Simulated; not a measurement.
# Timings for SiH3TeOF: LDA, CCSD(T) and more

SiH3TeOF (SMILES O[SiH](F)[TeH]) has 7 atoms, and is taken here as neutral and with spin multiplicity 1. A run at the CCSD(T)/def2-TZVPP level (196 basis functions) finished in 2.3 min, on 2 threads of an Arm Neoverse V2. Every run below took under five minutes.

Neighbour distances include: Si–Te 2.49 Å, Si–F 1.59 Å, Si–O 1.63 Å, Te–H 1.66 Å. Single points, computed with an electronic-structure code. Settings: core potential. Each run used 2 threads of an Arm Neoverse V2.

| Method | Basis | Energy (hartree) | Correlation energy (hartree) | HOMO–LUMO gap (eV) | Dipole (D) | Wall time | Notes |
| --- | --- | --- | --- | --- | --- | --- | --- |
| LDA | def2-TZVPP (196 functions) | −731.88646 | – | 4.13 | – | 1.4 s |  |
| BLYP-D4 | def2-TZVPP (196 functions) | −734.55192 | – | 4.05 | – | 2.2 s |  |
| B97M-V | def2-TZVPP (196 functions) | −734.47151 | – | 4.51 | – | 10 s |  |
| r²SCAN-D4 | def2-TZVPP (196 functions) | −734.62106 | – | 4.61 | 1.07 | 5.5 s | also forces |
| HSE06-D4 | def2-TZVPP (196 functions) | −734.31796 | – | 5.23 | – | 3.6 s |  |
| PBE0-D4 | def2-TZVPP (196 functions) | −734.33389 | – | 5.99 | – | 3.2 s |  |
| ωB97X-V | def2-TZVPP (196 functions) | −734.49431 | – | 10.22 | – | 9.5 s |  |
| B2PLYP | def2-TZVPP (196 functions) | −734.22133 | – | – | – | 6.0 s | 11 frozen orbitals |
| MP2 | def2-QZVPP (356 functions) | −733.52822 | −1.28980 | – | – | 18 s | 11 frozen orbitals |
| RPA@PBE | def2-TZVPP (196 functions) | −733.70792 | −1.54549 | – | – | 5.5 s | 11 frozen orbitals |
| CCSD(T) | def2-TZVPP (196 functions) | −733.31652 | −1.09801 | – | – | 2.3 min | 11 frozen orbitals |

With matching settings and hardware, B2PLYP/def2-TZVPP took about 4.4 times as long as LDA/def2-TZVPP, RPA@PBE/def2-TZVPP about 4.1 times and CCSD(T)/def2-TZVPP about 100 times. No ratio to LDA/def2-TZVPP is drawn for r²SCAN-D4/def2-TZVPP or MP2/def2-QZVPP, since the runs differ in settings.

The CCSD(T)/def2-TZVPP run was launched with `dft run in.yaml --threads 2 --pin off --events-out ev --progress --plain --max-ram 4352MiB`.

Times are wall-clock times, each measured once on a shared host, where other jobs can slow it. The times of the program are those of a development build of December 2026. Unless noted, its times include a search for a lower state from other starts. The results hold for the settings shown, and need not be converged.
